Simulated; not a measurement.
# How long does HSE06 take for Mg4Zn4O8?

The system is an interface cell of composition Mg4Zn4O8. A run at the HSE06 level (16 atoms, 4×4×1 k mesh) took 32 s, on one NVIDIA H100 GPU and 2 threads of an AMD EPYC 7R13 (Zen 3). Every run below took under a minute.

Cell: 16 atoms, edges of 3.302, 3.302 and 20.247 Å, angles of 90°, 90° and 120°. Single point with forces, populations and analysis of states, computed with an electronic-structure code. Settings: plane waves to 420 eV with PAW; a 4×4×1 k mesh; no spin polarisation. HSE06 took 32 s on one NVIDIA H100 GPU and 2 threads of an AMD EPYC 7R13 (Zen 3). Result: gap 3.05 eV, largest force 0.131 eV/Å.

Another structure of this composition, at the start: 16 atoms, edges of 3.302, 3.302 and 20.916 Å, angles of 90°, 90° and 120°. Relaxation of the atoms and part of the cell, run with an electronic-structure code. Further output: populations and fields on a grid. Settings: plane waves to 420 eV with PAW; a 6×6×1 k mesh; no spin polarisation. PBEsol took 50 s on one NVIDIA H100 GPU and 2 threads of an AMD EPYC 7R13 (Zen 3). Result: gap 1.28 eV.

The HSE06 run was launched with `dft run in.yaml --threads 2 --pin off --max-ram 30400MiB --runs-dir r --events-out ev --progress --plain --backend cuda --devices 0, --max-vram 18GiB`.

Each time is the wall time of a single run on a host shared with other jobs, which makes it rough. Other jobs may have used the GPU too. The program was a development build of December 2026, and later builds may differ in speed. Gaps lie between the cell's highest filled and lowest empty level on the k mesh. Results belong to these settings; their convergence is not shown here.
